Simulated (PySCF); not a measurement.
# CH4AgN: results and run times by method

CH4AgN has 7 atoms, and is taken here as neutral and with spin multiplicity 1. A run at the PBE0-D3(BJ)/ma-def2-TZVP level (138 basis functions) needed 5.7 s in PySCF, on 1 thread of an Arm Neoverse N1.

Neighbour distances: Ag–C 2.12 Å, C–N 1.43 Å, N–H 1.01 to 1.02 Å, C–H 1.10 Å. Single points, computed with PySCF 2.14.0 (with in-house routines). Settings: ma-def2-TZVP (138 functions); density fitting; core potential. Each run used 1 thread of an Arm Neoverse N1.

| Method | Energy (hartree) | HOMO–LUMO gap (eV) | Dipole (D) | Wall time |
| --- | --- | --- | --- | --- |
| LDA | −241.18391 | 2.07 | 1.13 | 12 s |
| M06-L | −242.34303 | 2.35 | 0.64 | 22 s |
| HF | −240.73650 | 7.19 | 2.46 | 2.1 s |
| CAM-B3LYP-D3(BJ) | −242.17225 | 5.48 | 0.90 | 7.1 s |
| PBE0-D3(BJ) | −242.13821 | 3.57 | 0.70 | 5.7 s |
| ωB97X-D3(BJ) | −242.33728 | 7.14 | 1.38 | 7.4 s |

On like hardware and at like settings, PBE0-D3(BJ) took about 0.47 times as long as LDA. A ratio under one can come from fewer iterations or a quieter host. No ratio to LDA is drawn for M06-L, since the runs differ in settings.

Each time is the wall time of a single run on a shared host, where other jobs can slow it. Results belong to these settings; their convergence is not shown here.
